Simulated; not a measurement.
# The cost of calculations on InBGeH4O

InBGeH4O has 8 atoms, and is taken here as neutral and with spin multiplicity 1. A run at the r²SCAN-D4/def2-SVP level (106 basis functions) finished in 2.3 s, on 2 threads of an Arm Neoverse V2.

Neighbour distances: In–O 2.23 Å, Ge–O 1.65 Å, B–H 1.18 to 1.25 Å. No bond of normal length joins BH4 and InGeO, which come within 2.30 Å. Single points, computed with an electronic-structure code. Each one ran with 2 threads of an Arm Neoverse V2.

| Method | Basis | Energy (hartree) | Wall time | Notes |
| --- | --- | --- | --- | --- |
| r²SCAN-D4 | def2-SVP (106 functions) | −2369.31155 | 2.3 s | no search from other starts; core potential |
| HF | STO-3G (59 functions) | −7835.11599 | 0.54 s |  |

No ratio is drawn from the two times, since the runs differ in settings.

The r²SCAN-D4/def2-SVP run was launched with `dft run input.yaml --threads 2 --pin off --max-ram 4350MiB --events-out events.jsonl --progress --plain --runs-dir runs`.

Times are wall-clock times, each measured once on a host shared with other jobs, which makes it rough. The times of the program are those of a development build of December 2026. Unless noted, its times include a search for a lower state from other starts. The results hold for the settings shown, and need not be converged.
